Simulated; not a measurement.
# How long does r²SCAN take for Cd3ZnTe4?

The system is a crystal of composition Cd3ZnTe4. A run at the r²SCAN level (8 atoms, 6×6×2 k mesh) finished in 38 s, on 4 threads of an Intel Xeon 6975P-C (Granite Rapids), building on an earlier run. Every run below took under a minute.

Cell: 8 atoms, space group P-4m2, edges of 4.596, 4.596 and 13.060 Å, angles of 90°, 34.48 Å³ per atom. Single points, computed with an electronic-structure code. Settings: no spin polarisation. Each one ran with 4 threads of an Intel Xeon 6975P-C (Granite Rapids).
- LDA (plane waves to 420 eV with PAW; 6×6×2 mesh; also forces, stress, bands on a path, DOS, Bader charges and populations): 44 s; gap 0.39 eV, pressure −3.7 GPa, largest force 0.035 eV/Å
- PBE (plane waves to 420 eV with PAW; 4×4×2 mesh; also forces and stress): 2.9 s; gap 0.63 eV, pressure 0.0 GPa, largest force 0.012 eV/Å
- r²SCAN (plane waves to 500 eV with PAW; 6×6×2 mesh; started from an earlier run; also bands on a path): 38 s; gap 1.14 eV

No ratio to PBE is drawn for r²SCAN, since the runs differ in settings.

The r²SCAN run was launched with `dft run input.yaml --threads 4 --pin off --max-ram 8192MiB --backend cpu --events-out ev --progress --plain --runs-dir out`.

Each time is the wall time of a single run on a host shared with other jobs, which makes it rough. The times of the program are those of a development build of December 2026. Gaps are read on the k mesh, which can miss the band edges. The results hold for the settings shown, and need not be converged.
